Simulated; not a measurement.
The cost of calculations on GeSi4

GeSi4 has 5 atoms, and is taken here with a charge of −1 and with spin multiplicity 2. A run at the CCSD(T)/def2-SVPD level (134 basis functions) finished in 38 s, on 4 threads of an Arm Neoverse V2, building on an earlier run. Every run below took under a minute.

Neighbour distances: Ge–Si 2.44 Å, Si–Si 2.35 Å. Single points, computed with an electronic-structure code. Settings: unrestricted; no search from other starts; started from an earlier run. Hardware for each run: 4 threads of an Arm Neoverse V2.

Method      Basis                       Energy (hartree)  Correlation energy (hartree)  Wall time  Notes
PBE-D4      def2-TZVPD (226 functions)  −3234.19969       –                             7.5 s      also forces
r²SCAN-D4   def2-TZVPD (226 functions)  −3234.95544       –                             18 s
HF          def2-TZVPD (226 functions)  −3231.08894       –                             21 s
B3LYP-D4    def2-TZVPD (226 functions)  −3235.17949       –                             14 s
PBE0-D4     def2-TZVPD (226 functions)  −3234.33416       –                             14 s
r²SCAN0-D4  def2-TZVPD (226 functions)  −3234.91140       –                             25 s
MP2         def2-TZVPD (226 functions)  −3231.81694       −0.72795                      12 s       29 frozen orbitals
RPA@PBE     def2-TZVPD (226 functions)  −3232.14255       −1.12217                      11 s       29 frozen orbitals
CCSD(T)     def2-SVPD (134 functions)   −3231.11559       −0.68315                      38 s       29 frozen orbitals

No ratio to PBE-D4/def2-TZVPD is drawn for the higher levels, since the runs differ in settings.

The CCSD(T)/def2-SVPD run was launched with:
    dft run in.yaml --threads 4 --pin off --events-out ev --progress --plain --max-ram 4787MiB

Times are wall-clock times, each measured once on a host shared with other jobs, which makes it rough. The program was a development build of December 2026, and later builds may differ in speed. Results belong to these settings; their convergence is not shown here.
